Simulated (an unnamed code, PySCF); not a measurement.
# C13H12: results and run times by method

C13H12 (SMILES Cc1ccc(-c2ccccc2)cc1) has 25 atoms, and is taken here as neutral and with spin multiplicity 1. A run at the CCSD(T)/def2-TZVPP level (571 basis functions) took 2.5 min in the unnamed code, on one NVIDIA H100 GPU and 4 threads of an AMD EPYC 7R13 (Zen 3).

Neighbour distances: C–C 1.38 to 1.50 Å, C–H 1.08 to 1.09 Å. Single points, computed with the unnamed code. Each run used one NVIDIA H100 GPU and 4 threads of an AMD EPYC 7R13 (Zen 3).

| Method | Basis | Energy (hartree) | Correlation energy (hartree) | HOMO–LUMO gap (eV) | Dipole (D) | Wall time | Notes |
| --- | --- | --- | --- | --- | --- | --- | --- |
| LDA | def2-TZVPP (571 functions) | −498.15999 | – | 3.84 | – | 2.8 s |  |
| revPBE-D4 | def2-TZVPP (571 functions) | −502.74896 | – | 3.88 | – | 2.1 s |  |
| B97M-V | def2-TZVPP (571 functions) | −502.84180 | – | 4.19 | – | 3.8 s |  |
| r²SCAN-D4 | def2-TZVPP (571 functions) | −502.51419 | – | 4.15 | 0.58 | 4.0 s | also forces |
| CAM-B3LYP-D4 | def2-TZVPP (571 functions) | −502.53508 | – | 7.72 | – | 4.3 s |  |
| HSE06-D4 | def2-TZVPP (571 functions) | −502.18741 | – | 4.82 | – | 6.5 s |  |
| PBE0-D4 | def2-TZVPP (571 functions) | −502.21804 | – | 5.57 | – | 2.7 s |  |
| PBE-QIDH | def2-TZVPP (571 functions) | −502.11043 | – | – | – | 4.9 s | 13 frozen orbitals |
| MP2 | def2-QZVPP (1101 functions) | −501.67296 | −2.18856 | – | – | 12 s | 13 frozen orbitals |
| RPA@PBE | def2-TZVPP (571 functions) | −502.61515 | −3.25941 | – | – | 5.5 s | 13 frozen orbitals |
| CCSD(T) | def2-TZVPP (571 functions) | −501.67942 | −2.21550 | – | – | 2.5 min | 13 frozen orbitals |

No ratio to LDA/def2-TZVPP is drawn for the higher levels, because of different settings or a GPU on a shared host.

Another geometry was used too. Neighbour distances: C–C 1.39 to 1.50 Å, C–H 1.09 to 1.10 Å. NMR calculations, computed with PySCF 2.14.0 (with in-house routines). Settings: pcSseg-1 (281 functions); density fitting. Each run used 2 threads of an Intel Xeon at 2.6 GHz.

| Method | Mean C shielding (ppm) | Mean H shielding (ppm) | HOMO–LUMO gap (eV) | Notes |
| --- | --- | --- | --- | --- |
| PBE | 54.5 | 25.06 | 3.84 |  |
| PBE0 | 56.8 | 25.02 | 5.54 | also field gradients |

The CCSD(T)/def2-TZVPP run was launched with `dft run in.yaml --threads 4 --pin off --events-out ev --progress --plain --max-ram 46080MiB --backend cuda --devices 0, --max-vram 37GiB`.

Each time is the wall time of a single run on a shared host, where other jobs can slow it. Other jobs may have used the GPU too. The times of the unnamed code are those of a development build of December 2026. Unless noted, its times include a search for a lower state from other starts. The results hold for the settings shown, and need not be converged.
